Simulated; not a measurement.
# What r²SCAN50 and BHLYP cost for C2H6FGaO

C2H6FGaO has 11 atoms, and is taken here with a charge of +1 and with spin multiplicity 2. A run at the BHLYP-D3(BJ)-ATM/ANO-RCC-VTZP level (247 basis functions) took 26 s, on 4 threads of an Arm Neoverse V2. Every run below took under a minute.

Neighbour distances include: Ga–F 1.68 Å, Ga–O 1.89 Å, C–O 1.29 Å, C–C 1.39 Å. The geometry need not be a minimum. Single point with forces, computed with an electronic-structure code. Settings: ANO-RCC-VTZP (247 functions); unrestricted; scalar-relativistic. BHLYP-D3(BJ)-ATM took 26 s on 4 threads of an Arm Neoverse V2. Result: energy −2198.48292 hartree.

Another geometry was used too. Neighbour distances include: Ga–F 1.77 Å, Ga–O 1.80 Å, C–O 1.54 Å, C–C 1.50 Å. The geometry need not be a minimum. Single point with forces, computed with an electronic-structure code. Settings: 6-31G* (100 functions); unrestricted. r²SCAN50-D3(BJ)-ATM took 6.5 s on 4 threads of an Arm Neoverse V2. Result: energy −2178.83774 hartree.

The BHLYP-D3(BJ)-ATM/ANO-RCC-VTZP run was launched with `dft run in.yaml --threads 4 --pin off --events-out ev --progress --plain --max-ram 10444MiB`.

Times are wall-clock times, each measured once on a host shared with other jobs, which makes it rough. The program was a development build of December 2026, and later builds may differ in speed. Unless noted, its times include a search for a lower state from other starts. Results belong to these settings; their convergence is not shown here.
